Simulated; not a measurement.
# CH5F3GaN at 3 levels of theory: results, times and hardware

CH5F3GaN (SMILES FC[NH2+][GaH-]([F])[F]) has 11 atoms, and is taken here as neutral and with spin multiplicity 1. A run at the CCSD(T)/def2-SVP level (127 basis functions) took 38 s, on 2 threads of an Arm Neoverse V2. Every run below took under a minute.

Neighbour distances include: Ga–F 1.77 to 1.78 Å, Ga–N 2.11 Å, C–F 1.36 Å, C–N 1.45 Å. Single points, computed with an electronic-structure code. Each one ran with 2 threads of an Arm Neoverse V2.
- MP2 (def2-TZVPP, 273 functions; 14 frozen orbitals): 8.7 s; energy −2318.46385 hartree, correlation energy −1.37563 hartree
- CCSD(T) (def2-SVP, 127 functions; 14 frozen orbitals): 38 s; energy −2317.48780 hartree, correlation energy −1.13647 hartree

No cost ratio is given, since the runs differ in settings.

Another geometry was used too. Neighbour distances include: Ga–F 1.76 Å, Ga–N 2.23 Å, C–F 1.38 Å, C–N 1.44 Å. Single point, run with an electronic-structure code. Settings: def2-SVP (127 functions); no search from other starts. r²SCAN-D4 took 2.6 s on 2 threads of an Arm Neoverse V2. Result: energy −2319.61035 hartree, HOMO–LUMO gap 7.79 eV.

The CCSD(T)/def2-SVP run was launched with `dft run input.yaml --threads 2 --pin off --max-ram 6090MiB --events-out events.jsonl --progress --plain --runs-dir runs`.

Each time is the wall time of a single run on a shared host, where other jobs can slow it. The program was a development build of December 2026, and later builds may differ in speed. Unless noted, its times include a search for a lower state from other starts. The results hold for the settings shown, and need not be converged.
